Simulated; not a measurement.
Tl5H5 at 6 levels of theory: results, times and hardware

Tl5H5 has 10 atoms, and is taken here with a charge of −1 and with spin multiplicity 2. A run at the RPA@PBE/def2-SVPD level (200 basis functions) finished in 22 s, on 4 threads of an Arm Neoverse V2, building on an earlier run. Every run below took under a minute.

Neighbour distances: Tl–Tl 3.17 to 3.59 Å, Tl–H 1.86 to 2.20 Å. Single points, run with an electronic-structure code. Settings: unrestricted; no search from other starts; core potential; started from an earlier run. Each run used 4 threads of an Arm Neoverse V2.

Method     Basis                      Energy (hartree)  Correlation energy (hartree)  Wall time  Notes
PBE-D4     def2-SVP (155 functions)   −865.83867        –                             5.5 s      also forces
r²SCAN-D4  def2-SVP (155 functions)   −866.05964        –                             14 s
PBE0-D4    def2-SVP (155 functions)   −865.65170        –                             7.5 s
ωB97M-V    def2-SVP (155 functions)   −865.21144        –                             28 s
MP2        def2-SVPD (200 functions)  −860.97706        −0.53323                      9.5 s      20 frozen orbitals
RPA@PBE    def2-SVPD (200 functions)  −861.30335        −0.95342                      22 s       20 frozen orbitals

No ratio to PBE-D4/def2-SVP is drawn for the higher levels, since the runs differ in settings. The highest filled level lies above zero in at least one run, where the extra charge is then held only by the finite basis.

The RPA@PBE/def2-SVPD run was launched with:
    dft run in.yaml --threads 4 --pin off --events-out ev --progress --plain --max-ram 4787MiB

Times are wall-clock times, each measured once on a host shared with other jobs, which makes it rough. The times of the program are those of a development build of December 2026. The results hold for the settings shown, and need not be converged.
